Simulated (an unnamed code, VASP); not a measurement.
# Timings for SrBrCl: PBE, HSE06 and more

The system is a slab of composition SrBrCl. A run at the HSE06 level (3 atoms, 6×6×1 k mesh) needed 58 s in the unnamed code, on 4 threads of an AMD EPYC 9R45 (Zen 5).

Cell: 3 atoms, edges of 4.265, 4.265 and 31.416 Å, angles of 90°, 90° and 120°. Single points with forces, stress and bands on a path, run with the unnamed code. Settings: no spin polarisation. Each one ran with 4 threads of an AMD EPYC 9R45 (Zen 5).

| Method | Basis | k mesh | Gap (eV) | Largest force (eV/Å) | Wall time | Notes |
| --- | --- | --- | --- | --- | --- | --- |
| PBE | PAW, 420 eV | 12×12×1 | 4.68 | 0.058 | 3.3 s | also fields on a grid |
| r²SCAN | PAW, 500 eV | 12×12×1 | 5.09 | 0.000 | 5.8 s |  |
| HF | PAW, 420 eV | 6×6×1 | 11.86 | 0.329 | 2.0 min |  |
| HSE06 | PAW, 420 eV | 6×6×1 | 5.85 | 0.047 | 58 s |  |
| PBE0 | PAW, 420 eV | 6×6×1 | 6.57 | 0.051 | 58 s |  |

On like hardware and at like settings, PBE0 took about 0.49 times as long as HF. A ratio under one can come from fewer iterations or a quieter host.

The cell is the same as above. Single points with forces and stress, run with VASP 6.6.1. Settings: no spin polarisation. Hardware for each run: 1 MPI rank on an AMD EPYC (Zen 5).

| Method | Basis | k mesh | Gap (eV) | Largest force (eV/Å) | Notes |
| --- | --- | --- | --- | --- | --- |
| PBE | PAW (Br, Cl, Sr_sv), 400 eV | 12×12×1 | 4.67 | 0.077 |  |
| r²SCAN | PAW (Br, Cl, Sr_sv), 440 eV | 6×6×1 | 5.08 | 0.016 | also fields on a grid |
| PBE0 | PAW (Br, Cl, Sr_sv), 400 eV | 6×6×1 | 6.59 | 0.034 |  |

The starting cell is the same as above. Relaxation of the atoms and part of the cell, computed with the unnamed code. Settings: plane waves to 420 eV with PAW; a 6×6×1 k mesh; no spin polarisation. HSE06 took 3.8 min on 4 threads of an Intel Xeon Platinum 8488C (Sapphire Rapids). Result: gap 5.81 eV.

Another structure of this composition, at the start: 3 atoms, edges of 4.521, 4.521 and 30.888 Å, angles of 90°, 90° and 120°. Relaxations of the atoms and part of the cell, run with the unnamed code. Settings: a 6×6×1 k mesh; no spin polarisation. Hardware for each run: 4 threads of an Intel Xeon 6975P-C (Granite Rapids).

| Method | Basis | Gap (eV) | Wall time |
| --- | --- | --- | --- |
| LDA | PAW, 420 eV | 5.27 | 5.7 s |
| r²SCAN | PAW, 500 eV | 6.13 | 17 s |

No cost ratio is given, since the runs differ in settings.

The HSE06 (single point) run was launched with `dft run input.yaml --threads 4 --pin off --max-ram 5529MiB --backend cpu --events-out ev --progress --plain --runs-dir out`.

Each time is the wall time of a single run on a host shared with other jobs, which makes it rough. The times of the unnamed code are those of a development build of December 2026. Gaps lie between the cell's highest filled and lowest empty level on the k mesh. The results hold for the settings shown, and need not be converged.
